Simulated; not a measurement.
# CH3FOZn: results and run times by method

CH3FOZn (SMILES FC[O][ZnH]) has 7 atoms, and is taken here as neutral and with spin multiplicity 1. A run at the CCSD(T)/def2-TZVPP level (199 basis functions) needed 67 s, on 4 threads of an Arm Neoverse V1. Every run below took under five minutes.

Neighbour distances include: Zn–O 1.81 Å, C–F 1.43 Å, C–O 1.34 Å, Zn–H 1.51 Å. Single points, run with an electronic-structure code. Each one ran with 4 threads of an Arm Neoverse V1.

| Method | Basis | Energy (hartree) | Correlation energy (hartree) | HOMO–LUMO gap (eV) | Dipole (D) | Wall time | Notes |
| --- | --- | --- | --- | --- | --- | --- | --- |
| PBE-D4 | def2-TZVPP (199 functions) | −1993.98223 | – | 5.22 | 0.27 | 2.0 s | also forces |
| r²SCAN-D4 | def2-TZVPP (199 functions) | −1994.35835 | – | 5.91 | 0.30 | 4.0 s | also forces |
| B3LYP-D4 | def2-TZVPP (199 functions) | −1994.53262 | – | 6.96 | 0.31 | 3.3 s | also forces |
| PBE0-D4 | def2-TZVPP (199 functions) | −1994.00081 | – | 7.46 | – | 2.3 s |  |
| ωB97X-V | def2-TZVPP (199 functions) | −1994.23287 | – | 11.64 | – | 5.5 s |  |
| B2PLYP | def2-TZVPP (199 functions) | −1994.05551 | – | – | – | 3.7 s | 12 frozen orbitals |
| MP2 | def2-QZVPP (361 functions) | −1993.12412 | −1.25823 | – | – | 12 s | 12 frozen orbitals |
| CCSD(T) | def2-TZVPP (199 functions) | −1992.98604 | −1.17197 | – | – | 67 s | 12 frozen orbitals |

On like hardware and at like settings, r²SCAN-D4/def2-TZVPP took about 2.0 times as long as PBE-D4/def2-TZVPP, and B3LYP-D4/def2-TZVPP about 1.7 times. No ratio to PBE-D4/def2-TZVPP is drawn for the other higher levels, since the runs differ in settings.

The CCSD(T)/def2-TZVPP run was launched with `dft run in.yaml --threads 4 --pin off --events-out ev --progress --plain --max-ram 10444MiB`.

Times are wall-clock times, each measured once on a shared host, where other jobs can slow it. The program was a development build of December 2026, and later builds may differ in speed. Unless noted, its times include a search for a lower state from other starts. Results belong to these settings; their convergence is not shown here.
